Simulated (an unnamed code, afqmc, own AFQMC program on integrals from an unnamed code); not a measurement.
BGe at 14 levels of theory: results, times and hardware

BGe has 2 atoms, and is taken here with a charge of +1 and with spin multiplicity 5, which need not be its ground state. A run at the CCSDT(Q)/cc-pVTZ level (73 basis functions) took 24 s in the unnamed code, on 1 thread of an Arm Neoverse V2.

Neighbour distances: B–Ge 1.98 Å. Single points, run with the unnamed code.

Method    Basis                       Energy (hartree)  Correlation energy (hartree)  Wall time  Hardware                                           Notes
PBE       cc-pVTZ (73 functions)      −2100.99472       –                             1.2 s      1 thread, Arm Neoverse V2                          unrestricted
revPBE    cc-pVTZ (73 functions)      −2101.19236       –                             1.2 s      1 thread, Arm Neoverse V2                          unrestricted
r²SCAN    cc-pVTZ (73 functions)      −2101.32970       –                             3.9 s      1 thread, Arm Neoverse V2                          unrestricted; also forces
HF        cc-pVTZ (73 functions)      −2099.63319       –                             1.6 s      1 thread, Arm Neoverse V2                          unrestricted
B3LYP     cc-pVTZ (73 functions)      −2101.38776       –                             1.6 s      1 thread, Arm Neoverse V2                          unrestricted
PBE0      cc-pVTZ (73 functions)      −2101.05028       –                             1.8 s      1 thread, Arm Neoverse V2                          unrestricted; also forces
ωB97M-V   cc-pVTZ (73 functions)      −2101.21490       –                             6.5 s      1 thread, Arm Neoverse V2                          unrestricted; also forces
B2PLYP    cc-pVTZ (73 functions)      −2100.90809       –                             2.6 s      1 thread, Arm Neoverse V2                          15 frozen orbitals; unrestricted
RPA@PBE   cc-pVTZ (73 functions)      −2099.82810       −0.22040                      1.9 s      1 thread, Arm Neoverse V2                          15 frozen orbitals; unrestricted
CCSD(T)   cc-pVTZ (73 functions)      −2099.75162       −0.11843                      7.5 s      1 thread, Arm Neoverse V2                          15 frozen orbitals; unrestricted; also forces
CCSD(T)   def2-QZVPP (146 functions)  −2099.75996       −0.12293                      4.6 s      1 × NVIDIA H100 + 1 thread, AMD EPYC 7R13 (Zen 3)  15 frozen orbitals; unrestricted
CCSDT(Q)  cc-pVTZ (73 functions)      −2099.75334       −0.12015                      24 s       1 thread, Arm Neoverse V2                          15 frozen orbitals; unrestricted
CCSDTQ    cc-pVDZ (41 functions)      −2099.66323       −0.10492                      8.0 s      1 × NVIDIA H100 + 1 thread, AMD EPYC 7R13 (Zen 3)  15 frozen orbitals; unrestricted
full CI   cc-pVDZ (41 functions)      −2099.66263       –                             46 s       1 thread, Arm Neoverse N1                          15 frozen orbitals; restricted open-shell

No ratio to PBE/cc-pVTZ is drawn for the higher levels, because of different hardware or settings or searches for a lower state. CCSDT(Q)/cc-pVTZ lies 1.72 millihartree below CCSD(T)/cc-pVTZ.

The geometry is the same as above. Single point, run with afqmc (an in-house AFQMC program). Settings: cc-pVDZ (41 functions); unrestricted; 6 correlated electrons; integrals made beforehand. AFQMC/HF (phaseless, with the HF trial state; statistical error 0.72 millihartree) result: energy −2099.65690 hartree.

The CCSDT(Q)/cc-pVTZ run was launched with:
    dft run in.yaml --threads 1 --pin off --events-out ev --progress --plain --max-ram 2393MiB

Each time is the wall time of a single run on a host shared with other jobs, which makes it rough. Other jobs may have used the GPU too. The times of the unnamed code are those of a development build of December 2026. Unless noted, its times include a search for a lower state from other starts. The results hold for the settings shown, and need not be converged.
